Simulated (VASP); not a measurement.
# HfC: elastic constants with PBEsol

The system is HfC.

```
Hf C
1.0
     0.00000    2.32500    2.32500
     2.32500    0.00000    2.32500
     2.32500    2.32500    0.00000
Hf C
1 1
Cartesian
  2.3250 2.3250 2.3250
  0.0000 0.0000 0.0000
```

* Program: VASP 6.6.1
* Task: elastic constants
* Functional: PBEsol
* Potentials or basis: VASP PAW PBE potentials, release 64 (Hf_pv, C)
* Cutoff: 600 eV
* k mesh: 7 × 7 × 7
* Occupations: fermi-dirac, width 0.05 eV
* Spin: no spin polarisation
* Dipole correction: no
* Ions in elastic constants: relaxed
* Further INCAR settings: ALGO = Normal; EDIFF = 1e-08; IBRION = 6; POTIM = 0.015; NSW = 1; ISIF = 3

| Item | Value |
| --- | --- |
| Elastic constants C11, C12, C44 | 456, 111, 158 GPa |
| Voigt bulk modulus | 226 GPa |
| Highest phonon frequency at Γ, LO-TO splitting left out | 438 cm⁻¹ |

Phonon frequencies in cm⁻¹ (negative: imaginary):
| q point | frequencies |
| --- | --- |
| (0.000, 0.000, 0.000) | 0 0 0 438 438 438 |

Elastic tensor in Voigt notation (GPa, in the Cartesian axes of the cell as first typed):
```
456 111 111   0   0   0
111 456 111   0   0   0
111 111 456   0   0   0
  0   0   0 158   0   0
  0   0   0   0 158   0
  0   0   0   0   0 158
```

Clamped-ion elastic tensor (GPa):
```
456 111 111   0   0   0
111 456 111   0   0   0
111 111 456   0   0   0
  0   0   0 158   0   0
  0   0   0   0 158   0
  0   0   0   0   0 158
```

Wall time 2.4 min on 1 thread of Intel(R) Xeon(R) 6975P-C (Granite Rapids), with other jobs on the host, peak memory 0.21 GiB.

Note on the elastic constants: the cell is under a tension of 7.0 GPa (a pressure of −7.0 GPa), the mean of the first three numbers on OUTCAR's first "in kB" line. With IBRION = 6, VASP's tables follow a convention in which the nine constants of the upper-left block (C11, C12, …, C33) lack the cell's pressure, while stability, moduli and sound speeds follow from the slopes of stress against strain, which include it. So 7.0 GPa was taken from those nine, and the others, such as C44, are unchanged. That makes C11 456 GPa in place of 463, and the Voigt bulk modulus 226 GPa in place of 233.

Caveat: the cell is under stress, which shifts elastic constants; the PAW data sets were made with another functional, which shifts forces and pressure a little. Spin-orbit coupling is left out, which matters for the levels of Hf.
